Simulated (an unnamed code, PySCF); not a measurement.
# How long does PBE0 take for C8H7N?

C8H7N (SMILES C=CC#Cn1cccc1) has 16 atoms, and is taken here as neutral and with spin multiplicity 1. An NMR calculation at the PBE0/pcSseg-1 level (188 basis functions) finished in 27 s in PySCF, on 1 thread of an Arm Neoverse V2.

Neighbour distances: C–N 1.34 to 1.37 Å, C–C 1.21 to 1.41 Å, C–H 1.07 to 1.08 Å. Single points, run with the unnamed code. Each run used 4 threads of an Arm Neoverse V1.

| Method | Basis | Energy (hartree) | Notes |
| --- | --- | --- | --- |
| r²SCAN-D4 | def2-SVP (161 functions) | −363.22090 | no search from other starts |
| HF | STO-3G (52 functions) | −356.88741 |  |

Another geometry was used too. Neighbour distances: C–N 1.33 to 1.37 Å, C–C 1.21 to 1.41 Å, C–H 1.07 to 1.08 Å. NMR calculation with field gradients, run with PySCF 2.14.0 (with in-house routines). Settings: pcSseg-1 (188 functions); density fitting. PBE0 took 27 s on 1 thread of an Arm Neoverse V2. Result: mean C shielding 72.6 ppm, mean H shielding 25.34 ppm, HOMO–LUMO gap 5.40 eV.

The r²SCAN-D4/def2-SVP run was launched with `dft run input.yaml --threads 4 --pin off --max-ram 7830MiB --events-out events.jsonl --progress --plain --runs-dir runs`.

Each time is the wall time of a single run on a shared host, where other jobs can slow it. The unnamed code was a development build of December 2026. The results hold for the settings shown, and need not be converged.
